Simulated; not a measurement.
# What PBE and CCSD(T) cost for CH2BOSi

CH2BOSi has 6 atoms, and is taken here as neutral and with spin multiplicity 2. A run at the CCSD(T)/def2-TZVPP level (163 basis functions) finished in 2.3 min, on 2 threads of an Intel Xeon at 2.5 GHz.

Neighbour distances: Si–O 1.51 Å, Si–C 1.66 Å, B–C 1.44 Å, B–H 1.20 Å. Single points, computed with an electronic-structure code. Settings: def2-TZVPP (163 functions); unrestricted. Hardware for each run: 2 threads of an Intel Xeon at 2.5 GHz.
- PBE-D4: 8.1 s; energy −428.51297 hartree
- r²SCAN-D4: 11 s; energy −428.72445 hartree
- B3LYP-D4: 9.6 s; energy −428.85772 hartree
- PBE0-D4: 8.5 s; energy −428.53426 hartree
- ωB97M-V: 24 s; energy −428.75295 hartree
- CCSD(T) (8 frozen orbitals): 2.3 min; energy −428.08499 hartree, correlation energy −0.62058 hartree

No ratio to PBE-D4 is drawn for the higher levels, because of different settings or searches for a lower state.

The CCSD(T) run was launched with `dft run in.yaml --threads 2 --pin off --events-out ev --progress --plain --max-ram 4352MiB`.

Each time is the wall time of a single run on a host shared with other jobs, which makes it rough. The program was a development build of December 2026, and later builds may differ in speed. Unless noted, its times include a search for a lower state from other starts. Results belong to these settings; their convergence is not shown here.
